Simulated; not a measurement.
# Timings for Si2NH7Cl2: PBE0 and B3LYP

Si2NH7Cl2 has 12 atoms, and is taken here as neutral and with spin multiplicity 1. A geometry optimisation at the B3LYP/def2-SVP level (121 basis functions) took 28 s, on 4 threads of an Arm Neoverse V2. Every run below took under a minute.

Neighbour distances at the start: Si–Cl 2.06 to 2.08 Å, Si–N 1.74 Å, Si–H 1.47 to 1.49 Å, N–H 1.01 to 1.03 Å. No bond of normal length joins SiH2Cl2 and SiNH5, which come within 1.87 Å. Geometry optimisation, run with an electronic-structure code. Settings: def2-SVP (121 functions). B3LYP took 28 s on 4 threads of an Arm Neoverse V2. Result: energy −1558.00504 hartree, dipole 1.42 D.

Neighbour distances at the start: Si–Cl 2.06 to 2.11 Å, Si–N 1.75 Å, Si–H 1.47 to 1.50 Å, N–H 1.02 to 1.03 Å. No bond of normal length joins SiH2Cl2 and SiNH5, which come within 2.57 Å. Geometry optimisation, computed with an electronic-structure code. Settings: def2-SVP (121 functions). PBE0-D4 took 32 s on 4 threads of an Arm Neoverse V2. Result: energy −1557.32856 hartree, dipole 1.73 D.

The B3LYP run was launched with `dft run input.yaml --threads 4 --pin off --max-ram 5120MiB --backend cpu --events-out ev --progress --plain --runs-dir out`.

Each time is the wall time of a single run on a host shared with other jobs, which makes it rough. The times of the program are those of a development build of December 2026. Unless noted, its times include a search for a lower state from other starts. Results belong to these settings; their convergence is not shown here.
